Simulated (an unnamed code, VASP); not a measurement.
# The cost of calculations on Mg3PbO

The system is a crystal of composition Mg3PbO. A run at the r²SCAN level (5 atoms, 6×6×6 k mesh) finished in 3.8 s in the unnamed code, on 2 threads of an Arm Neoverse V2.

Cell: 5 atoms, space group Pm-3m, edges of 4.374 Å, angles of 90°, 16.74 Å³ per atom. Single points with forces, stress and bands on a path, computed with the unnamed code. Settings: a 6×6×6 k mesh; no spin polarisation. Hardware for each run: 2 threads of an Arm Neoverse V2.
- PBE (plane waves to 420 eV with PAW): 1.7 s; no gap, pressure 2.7 GPa
- r²SCAN (plane waves to 500 eV with PAW): 3.8 s; no gap, pressure 0.0 GPa

No ratio is drawn from the two times, since the runs differ in settings.

Starting cell: 5 atoms, space group Pm-3m, edges of 4.382 Å, angles of 90°, 16.83 Å³ per atom. Relaxation of cell and atoms, computed with VASP 6.6.1. Settings: plane waves to 660 eV with PAW (Mg, O, Pb_d); a 6×6×6 k mesh; no spin polarisation; r²SCAN+rVV10. Result: relaxed volume 16.50 Å³/atom, gap 0.05 eV.

r²SCAN+rVV10 includes a first relaxation with PBE.

The r²SCAN run was launched with `dft run input.yaml --threads 2 --pin off --max-ram 3686MiB --backend cpu --events-out ev --progress --plain --runs-dir out`.

Times are wall-clock times, each measured once on a shared host, where other jobs can slow it. The times of the unnamed code are those of a development build of December 2026. Gaps are read on the k mesh, which can miss the band edges. The results hold for the settings shown, and need not be converged.
